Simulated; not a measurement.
# The cost of calculations on CH2ClSiSn

CH2ClSiSn (SMILES [CH2]=[Sn]=[Si-]Cl) has 6 atoms, and is taken here with a charge of −1 and with spin multiplicity 1. A run at the r²SCAN-D4/def2-SVPD level (119 basis functions) needed 2.4 s, on 2 threads of an Arm Neoverse V2. Every run below took under ten seconds.

Neighbour distances: Sn–Si 2.58 Å, Sn–C 2.05 Å, Si–Cl 2.31 Å, C–H 1.09 Å. Single points, computed with an electronic-structure code. Each run used 2 threads of an Arm Neoverse V2.

| Method | Basis | Energy (hartree) | Wall time | Notes |
| --- | --- | --- | --- | --- |
| r²SCAN-D4 | def2-SVPD (119 functions) | −1003.05962 | 2.4 s | no search from other starts; core potential |
| HF | STO-3G (52 functions) | −6741.83698 | 0.57 s |  |

No cost ratio is given, since the runs differ in settings.

The r²SCAN-D4/def2-SVPD run was launched with `dft run input.yaml --threads 2 --pin off --max-ram 4350MiB --events-out events.jsonl --progress --plain --runs-dir runs`.

Each time is the wall time of a single run on a shared host, where other jobs can slow it. The program was a development build of December 2026, and later builds may differ in speed. Unless noted, its times include a search for a lower state from other starts. The results hold for the settings shown, and need not be converged.
